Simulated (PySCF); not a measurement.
# How long does PBE0 take for C7H8O2?

C7H8O2 (SMILES Cc1cc(=O)cc(C)o1) has 17 atoms, and is taken here as neutral and with spin multiplicity 1. An NMR calculation at the PBE0/pcSseg-1 level (193 basis functions) finished in 74 s in PySCF, on 1 thread of an Intel Xeon at 2.5 GHz. Every run below took under five minutes.

Neighbour distances: C–O 1.22 to 1.35 Å, C–C 1.35 to 1.49 Å, C–H 1.09 to 1.10 Å. NMR calculations, run with PySCF 2.14.0 (with in-house routines). Settings: pcSseg-1 (193 functions); density fitting; continuum solvent, chloroform. Each one ran with 1 thread of an Intel Xeon at 2.5 GHz.

| Method | Mean C shielding (ppm) | Mean H shielding (ppm) | HOMO–LUMO gap (eV) | Wall time |
| --- | --- | --- | --- | --- |
| PBE0 | 69.5 | 28.01 | 6.19 | 74 s |
| WP04 | 56.3 | 28.37 | 5.06 | 79 s |
| ωB97X-D | 68.7 | 28.14 | 9.76 | 97 s |

Each time is the wall time of a single run on a host shared with other jobs, which makes it rough. Results belong to these settings; their convergence is not shown here.
